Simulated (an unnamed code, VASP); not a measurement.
# MgCl2: results and run times by method

The system is a slab of composition MgCl2. A run at the HSE06 level (3 atoms, 6×6×1 k mesh) finished in 27 s in the unnamed code, on one NVIDIA H100 GPU and 2 threads of an AMD EPYC 7R13 (Zen 3).

Cell: 3 atoms, edges of 3.640, 3.640 and 29.390 Å, angles of 90°, 90° and 120°. Single points with forces, stress and bands on a path, computed with the unnamed code. Settings: no spin polarisation.

| Method | Basis | k mesh | Gap (eV) | Largest force (eV/Å) | Wall time | Hardware |
| --- | --- | --- | --- | --- | --- | --- |
| PBE | PAW, 420 eV | 12×12×1 | 6.09 | 0.130 | 4.2 s | 2 threads, AMD EPYC 7R13 (Zen 3) |
| r²SCAN | PAW, 500 eV | 12×12×1 | 7.04 | 0.001 | 7.4 s | 2 threads, AMD EPYC 7R13 (Zen 3) |
| HSE06 | PAW, 420 eV | 6×6×1 | 7.47 | 0.024 | 27 s | 1 × NVIDIA H100 + 2 threads, AMD EPYC 7R13 (Zen 3) |
| PBE0 | PAW, 420 eV | 6×6×1 | 8.20 | 0.023 | 21 s | 1 × NVIDIA H100 + 2 threads, AMD EPYC 7R13 (Zen 3) |

No ratio to PBE is drawn for r²SCAN, HSE06 or PBE0, since the runs differ in hardware or settings.

Another structure of this composition, at the start: 3 atoms, edges of 3.673, 3.673 and 29.390 Å, angles of 90°, 90° and 120°. Relaxations of the atoms and part of the cell, computed with the unnamed code. Settings: a 12×12×1 k mesh; no spin polarisation. Each one ran with one NVIDIA H100 GPU and 2 threads of an AMD EPYC 7R13 (Zen 3).

| Method | Basis | Gap (eV) | Wall time |
| --- | --- | --- | --- |
| PBEsol | PAW, 420 eV | 6.03 | 4.4 s |
| r²SCAN | PAW, 500 eV | 7.04 | 11 s |

No cost ratio is given, since the runs differ in settings.

Cell: 3 atoms, edges of 3.640, 3.640 and 29.390 Å, angles of 90°, 90° and 120°. Single points with forces and stress, computed with VASP 6.6.1. Settings: no spin polarisation.

| Method | Basis | k mesh | Gap (eV) | Largest force (eV/Å) | Hardware |
| --- | --- | --- | --- | --- | --- |
| PBE | PAW (Cl, Mg), 520 eV | 12×12×1 | 6.09 | 0.112 | 1 MPI rank, Intel Xeon |
| r²SCAN | PAW (Cl, Mg), 580 eV | 12×12×1 | 7.02 | 0.034 | 1 MPI rank, Intel Xeon |
| r²SCAN0 | PAW (Cl, Mg), 580 eV | 6×6×1 | 8.76 | 0.109 | 1 MPI rank, AMD EPYC (Zen 5) |

r²SCAN and r²SCAN0 include a first step with PBE.

The starting cell is the same as just above. Relaxation of the atoms and part of the cell, run with the unnamed code. Settings: plane waves to 420 eV with PAW; a 6×6×1 k mesh; no spin polarisation. HSE06 took 65 s on one NVIDIA H100 GPU and 2 threads of an AMD EPYC 7R13 (Zen 3). Result: gap 7.47 eV.

Each step of the r²SCAN0 run was launched with `mpirun -np 1 vasp_std > vasp.out`.

Times are wall-clock times, each measured once on a host shared with other jobs, which makes it rough. Other jobs may have used the GPU too. The unnamed code was a development build of December 2026, and later builds may differ in speed. Gaps lie between the cell's highest filled and lowest empty level on the k mesh. The results hold for the settings shown, and need not be converged.
